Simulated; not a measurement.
# Timings for SiH6O2Cl2: PBE, CCSD(T) and more

SiH6O2Cl2 has 11 atoms, and is taken here as neutral and with spin multiplicity 1. A run at the CCSD(T)/def2-TZVPP level (272 basis functions) took 2.7 min, on 8 threads of an Intel Xeon at 2.5 GHz. Every run below took under five minutes.

Neighbour distances include: Si–Cl 2.05 Å, Si–O 1.65 Å, Cl–H 1.33 Å, Si–H 1.47 Å. No bond of normal length joins SiH3OCl, HCl and H2O, which come within 1.68 Å. The geometry need not be a minimum. Single points, run with an electronic-structure code. Hardware for each run: 8 threads of an Intel Xeon at 2.5 GHz.

| Method | Basis | Energy (hartree) | Correlation energy (hartree) | HOMO–LUMO gap (eV) | Wall time | Notes |
| --- | --- | --- | --- | --- | --- | --- |
| BLYP-D4 | def2-TZVPP (272 functions) | −1364.14950 | – | – | 3.0 s |  |
| PBE-D4 | def2-TZVPP (272 functions) | −1363.48884 | – | – | 4.3 s |  |
| B97M-V | def2-TZVPP (272 functions) | −1363.81411 | – | – | 8.0 s |  |
| r²SCAN-D4 | def2-TZVPP (272 functions) | −1364.01590 | – | – | 4.9 s |  |
| HF | STO-3G (43 functions) | −1345.96657 | – | – | 0.61 s |  |
| B3LYP-D4 | def2-TZVPP (272 functions) | −1364.24788 | – | – | 5.5 s |  |
| PBE0-D4 | def2-TZVPP (272 functions) | −1363.59332 | – | 8.33 | 5.5 s |  |
| ωB97M-V | def2-TZVPP (272 functions) | −1364.05172 | – | – | 10 s |  |
| B2PLYP | def2-TZVPP (272 functions) | −1363.69766 | – | – | 9.1 s | 17 frozen orbitals |
| MP2 | def2-QZVPP (504 functions) | −1362.54199 | −1.12462 | – | 31 s | 17 frozen orbitals |
| RPA@PBE | def2-TZVPP (272 functions) | −1362.98522 | −1.67453 | – | 7.5 s | 17 frozen orbitals |
| CCSD(T) | def2-TZVPP (272 functions) | −1362.50197 | −1.12697 | – | 2.7 min | 17 frozen orbitals |

At the same numerical settings on the same kind of machine, B2PLYP/def2-TZVPP took about 3.0 times as long as BLYP-D4/def2-TZVPP, RPA@PBE/def2-TZVPP about 2.5 times and CCSD(T)/def2-TZVPP about 55 times. No ratio to BLYP-D4/def2-TZVPP is drawn for MP2/def2-QZVPP, since the runs differ in settings.

The CCSD(T)/def2-TZVPP run was launched with `dft run in.yaml --threads 8 --pin off --events-out ev --progress --plain --max-ram 19148MiB`.

Each time is the wall time of a single run on a host shared with other jobs, which makes it rough. The program was a development build of December 2026, and later builds may differ in speed. Unless noted, its times include a search for a lower state from other starts. Results belong to these settings; their convergence is not shown here.
